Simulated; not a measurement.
# The cost of calculations on C2H7FSn

C2H7FSn has 11 atoms, and is taken here with a charge of −1 and with spin multiplicity 2. A run at the PBE0-D4/def2-TZVPD level (233 basis functions) needed 13 s, on 4 threads of an Arm Neoverse V1, building on an earlier run. Every run below took under a minute.

Neighbour distances: Sn–F 1.95 Å, Sn–C 2.14 Å, Sn–H 1.72 Å, C–H 1.10 Å. Single points, computed with an electronic-structure code. Settings: def2-TZVPD (233 functions); unrestricted; no search from other starts; core potential; started from an earlier run. Each one ran with 4 threads of an Arm Neoverse V1.

| Method | Energy (hartree) | Wall time |
| --- | --- | --- |
| PBE-D4 | −394.43874 | 7.5 s |
| r²SCAN-D4 | −394.63319 | 28 s |
| PBE0-D4 | −394.45797 | 13 s |

No ratio to PBE-D4 is drawn for r²SCAN-D4 or PBE0-D4, because of a start from an earlier run. The highest filled level lies above zero in at least one run, where the extra charge is then held only by the finite basis.

The PBE0-D4 run was launched with `dft run in.yaml --threads 4 --pin off --events-out ev --progress --plain --max-ram 3916MiB`.

Each time is the wall time of a single run on a shared host, where other jobs can slow it. The times of the program are those of a development build of December 2026. Results belong to these settings; their convergence is not shown here.
